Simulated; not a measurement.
How long does HSE06 take for Zr8TiO16?

The system is a supercell of composition Zr8TiO16 with a charge of +2 per cell. A run at the HSE06 level (25 atoms, 1×1×1 shifted k mesh) needed 7.5 s, on 8 threads of an AMD EPYC 9R45 (Zen 5), building on an earlier run.

Cell: 25 atoms, edges of 7.358 Å, angles of 121°, 121° and 88.2°, 11.08 Å³ per atom. Single points with forces, computed with an electronic-structure code. Settings: a 1×1×1 shifted k mesh; no spin polarisation. Hardware for each run: 8 threads of an AMD EPYC 9R45 (Zen 5).

Method  Basis                         Gap (eV)  Largest force (eV/Å)  Wall time  Notes
PBE     PAW (an earlier set), 550 eV  0.80      0.029                 1.3 s
r²SCAN  PAW (an earlier set), 500 eV  0.93      0.188                 1.7 s
HSE06   PAW (an earlier set), 420 eV  1.91      0.474                 7.5 s      started from an earlier run; also populations and analysis of states

No ratio to PBE is drawn for r²SCAN or HSE06, since the runs differ in settings. At one k point in this cell, the results of HSE06 may be off.

The HSE06 run was launched with:
    dft run input.yaml --threads 8 --pin off --max-ram 18841MiB --backend cpu --events-out ev --progress --plain --runs-dir out

Each time is the wall time of a single run on a host shared with other jobs, which makes it rough. The program was a development build of December 2026, and later builds may differ in speed. Gaps lie between the cell's highest filled and lowest empty level on the k mesh. The 1×1×1 mesh is coarse, and a denser one would cost more. The results hold for the settings shown, and need not be converged.
